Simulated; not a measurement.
InBHOCl at 2 levels of theory: results, times and hardware

InBHOCl has 5 atoms, and is taken here as neutral and with spin multiplicity 1. A run at the r²SCAN-D4/def2-SVP level (77 basis functions) finished in 4.5 s, on 1 thread of an AMD EPYC (Zen 3). Every run below took under ten seconds.

Neighbour distances: In–B 2.81 Å, B–Cl 1.62 Å, B–O 1.20 Å, In–H 2.14 Å. Single points, run with an electronic-structure code. Hardware for each run: 1 thread of an AMD EPYC (Zen 3).

Method     Basis                    Energy (hartree)  HOMO–LUMO gap (eV)  Wall time  Notes
r²SCAN-D4  def2-SVP (77 functions)  −750.81114        2.94                4.5 s      no search from other starts; core potential
HF         STO-3G (47 functions)    −6236.18355       –                   1.5 s

No ratio is drawn from the two times, since the runs differ in settings.

The r²SCAN-D4/def2-SVP run was launched with:
    dft run input.yaml --threads 1 --pin off --max-ram 2610MiB --events-out events.jsonl --progress --plain --runs-dir runs

Times are wall-clock times, each measured once on a host shared with other jobs, which makes it rough. The times of the program are those of a development build of December 2026. Unless noted, its times include a search for a lower state from other starts. Results belong to these settings; their convergence is not shown here.
